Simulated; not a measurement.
# Timings for C4H4Ca: HF and r²SCAN

C4H4Ca has 9 atoms, and is taken here as neutral and with spin multiplicity 1. A run at the r²SCAN-D4/def2-SVP level (100 basis functions) took 3.3 s, on 2 threads of an Intel Xeon at 2.5 GHz (Skylake/Cascade Lake).

Neighbour distances: Ca–C 2.28 to 2.67 Å, C–C 1.21 to 1.41 Å, Ca–H 1.77 Å, C–H 1.06 to 1.09 Å. Single points, run with an electronic-structure code. Each run used 2 threads of an Intel Xeon at 2.5 GHz (Skylake/Cascade Lake).

| Method | Basis | Energy (hartree) | HOMO–LUMO gap (eV) | Wall time | Notes |
| --- | --- | --- | --- | --- | --- |
| r²SCAN-D4 | def2-SVP (100 functions) | −831.94352 | 3.30 | 3.3 s | no search from other starts |
| HF | STO-3G (37 functions) | −821.66260 | – | 0.53 s |  |

No ratio is drawn from the two times, since the runs differ in settings.

The r²SCAN-D4/def2-SVP run was launched with `dft run input.yaml --threads 2 --pin off --max-ram 4350MiB --events-out events.jsonl --progress --plain --runs-dir runs`.

Times are wall-clock times, each measured once on a shared host, where other jobs can slow it. The program was a development build of December 2026, and later builds may differ in speed. Unless noted, its times include a search for a lower state from other starts. The results hold for the settings shown, and need not be converged.
